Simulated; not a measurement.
C2H7AlCl3P: results and run times by method

C2H7AlCl3P has 14 atoms, and is taken here as neutral and with spin multiplicity 1. A run at the CCSD(T)/def2-SVP level (153 basis functions) took 28 s, on 4 threads of an Intel Xeon at 2.7 GHz, building on an earlier run. Every run below took under a minute.

Neighbour distances include: Al–Cl 2.13 to 2.15 Å, Al–P 2.42 Å, C–P 1.83 Å, P–H 1.43 Å. Single points, run with an electronic-structure code. Settings: no search from other starts. Each one ran with 4 threads of an Intel Xeon at 2.7 GHz.

Method     Basis                      Energy (hartree)  Correlation energy (hartree)  HOMO–LUMO gap (eV)  Wall time  Notes
PBE-D4     def2-TZVP (289 functions)  −2044.19144       –                             5.83                6.0 s      started from an earlier run
r²SCAN-D4  def2-TZVP (289 functions)  −2044.97271       –                             6.46                10 s       started from an earlier run
HF         STO-3G (62 functions)      −2018.89692       –                             17.07               0.51 s
B3LYP-D4   def2-TZVP (289 functions)  −2045.27142       –                             7.52                7.0 s      started from an earlier run
PBE0-D4    def2-TZVP (289 functions)  −2044.37577       –                             7.95                9.5 s      started from an earlier run
ωB97M-V    def2-TZVP (289 functions)  −2045.00218       –                             11.83               17 s       started from an earlier run
MP2        def2-TZVP (289 functions)  −2042.44579       −1.12449                      –                   10 s       27 frozen orbitals; started from an earlier run
RPA@PBE    def2-TZVP (289 functions)  −2043.13501       −1.89708                      –                   11 s       27 frozen orbitals; started from an earlier run
CCSD(T)    def2-SVP (153 functions)   −2041.54054       −0.97866                      –                   28 s       27 frozen orbitals; started from an earlier run

No ratio to PBE-D4/def2-TZVP is drawn for the higher levels, because of different settings or a start from an earlier run.

The CCSD(T)/def2-SVP run was launched with:
    dft run in.yaml --threads 4 --pin off --events-out ev --progress --plain --max-ram 4787MiB

Each time is the wall time of a single run on a shared host, where other jobs can slow it. The times of the program are those of a development build of December 2026. The results hold for the settings shown, and need not be converged.
